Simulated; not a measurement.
# How long does CCSD(T) take for C4H2FNO?

C4H2FNO (SMILES N#CC(=C=O)CF) has 9 atoms, and is taken here as neutral and with spin multiplicity 1. A run at the CCSD(T)/def2-SVP level (108 basis functions) finished in 17 s, on 2 threads of an Intel Xeon at 2.7 GHz. Every run below took under a minute.

Neighbour distances include: C–F 1.38 Å, C–O 1.17 Å, C–N 1.18 Å, C–C 1.35 to 1.52 Å. Single points, run with an electronic-structure code. Each run used 2 threads of an Intel Xeon at 2.7 GHz.

| Method | Basis | Energy (hartree) | Correlation energy (hartree) | Wall time | Notes |
| --- | --- | --- | --- | --- | --- |
| MP2 | def2-TZVPP (245 functions) | −382.76027 | −1.27763 | 9.0 s | 7 frozen orbitals |
| CCSD(T) | def2-SVP (108 functions) | −382.11665 | −1.08875 | 17 s | 7 frozen orbitals |

No ratio is drawn from the two times, since the runs differ in settings.

Another geometry was used too. Neighbour distances include: C–F 1.37 Å, C–O 1.15 Å, C–N 1.15 Å, C–C 1.31 to 1.51 Å. Single point, run with an electronic-structure code. Settings: def2-SVP (108 functions); no search from other starts. r²SCAN-D4 took 1.4 s on 2 threads of an Intel Xeon at 2.7 GHz. Result: energy −382.89221 hartree.

The CCSD(T)/def2-SVP run was launched with `dft run input.yaml --threads 2 --pin off --max-ram 4350MiB --events-out events.jsonl --progress --plain --runs-dir runs`.

Each time is the wall time of a single run on a host shared with other jobs, which makes it rough. The program was a development build of December 2026, and later builds may differ in speed. Unless noted, its times include a search for a lower state from other starts. The results hold for the settings shown, and need not be converged.
